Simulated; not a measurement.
# C3H8AlNSi at 3 levels of theory: results, times and hardware

C3H8AlNSi (SMILES [CH3][Al]([SiH3])[CH2]C#N) has 14 atoms, and is taken here as neutral and with spin multiplicity 1. A run at the CCSD(T)/def2-SVP level (132 basis functions) finished in 50 s, on 2 threads of an Intel Xeon at 2.5 GHz (Skylake/Cascade Lake). Every run below took under a minute.

Neighbour distances include: Al–Si 2.45 Å, Al–C 1.95 to 2.00 Å, C–N 1.16 Å, C–C 1.44 Å. Single points, run with an electronic-structure code. Each run used 2 threads of an Intel Xeon at 2.5 GHz (Skylake/Cascade Lake).

| Method | Basis | Energy (hartree) | Correlation energy (hartree) | Wall time | Notes |
| --- | --- | --- | --- | --- | --- |
| MP2 | def2-TZVPP (320 functions) | −704.53209 | −0.89017 | 46 s | 14 frozen orbitals |
| CCSD(T) | def2-SVP (132 functions) | −704.07782 | −0.81846 | 50 s | 14 frozen orbitals |

No ratio is drawn from the two times, since the runs differ in settings.

Another geometry was used too. Neighbour distances include: Al–Si 2.42 Å, Al–C 1.99 to 2.05 Å, C–N 1.15 Å, C–C 1.42 Å. Single point, run with an electronic-structure code. Settings: def2-SVP (132 functions); no search from other starts. r²SCAN-D4 took 8.5 s on 2 threads of an Intel Xeon at 2.5 GHz (Skylake/Cascade Lake). Result: energy −705.33178 hartree, HOMO–LUMO gap 4.26 eV.

The CCSD(T)/def2-SVP run was launched with `dft run input.yaml --threads 2 --pin off --max-ram 5220MiB --events-out events.jsonl --progress --plain --runs-dir runs`.

Each time is the wall time of a single run on a shared host, where other jobs can slow it. The times of the program are those of a development build of December 2026. Unless noted, its times include a search for a lower state from other starts. Results belong to these settings; their convergence is not shown here.
